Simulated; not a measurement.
# The cost of calculations on GaSiH3F

GaSiH3F (SMILES F[SiH]=[Ga-3].[H+].[H+]) has 6 atoms, and is taken here with a charge of −1 and with spin multiplicity 1. A run at the r²SCAN-D4/def2-SVPD level (109 basis functions) needed 1.0 s, on 2 threads of an Intel Xeon 6975P-C (Granite Rapids). Every run below took under ten seconds.

Neighbour distances: Ga–Si 2.61 Å, Si–F 1.67 Å, Si–H 1.48 Å. No bond of normal length joins GaSiHF, H and H, which come within 2.24 Å. Single points, run with an electronic-structure code. Hardware for each run: 2 threads of an Intel Xeon 6975P-C (Granite Rapids).

| Method | Basis | Energy (hartree) | HOMO–LUMO gap (eV) | Wall time | Notes |
| --- | --- | --- | --- | --- | --- |
| r²SCAN-D4 | def2-SVPD (109 functions) | −2315.49831 | 2.40 | 1.0 s | no search from other starts |
| HF | STO-3G (35 functions) | −2285.87332 | – | 0.28 s |  |

No cost ratio is given, since the runs differ in settings.

The r²SCAN-D4/def2-SVPD run was launched with `dft run input.yaml --threads 2 --pin off --max-ram 4350MiB --events-out events.jsonl --progress --plain --runs-dir runs`.

Each time is the wall time of a single run on a shared host, where other jobs can slow it. The times of the program are those of a development build of December 2026. Unless noted, its times include a search for a lower state from other starts. The results hold for the settings shown, and need not be converged.
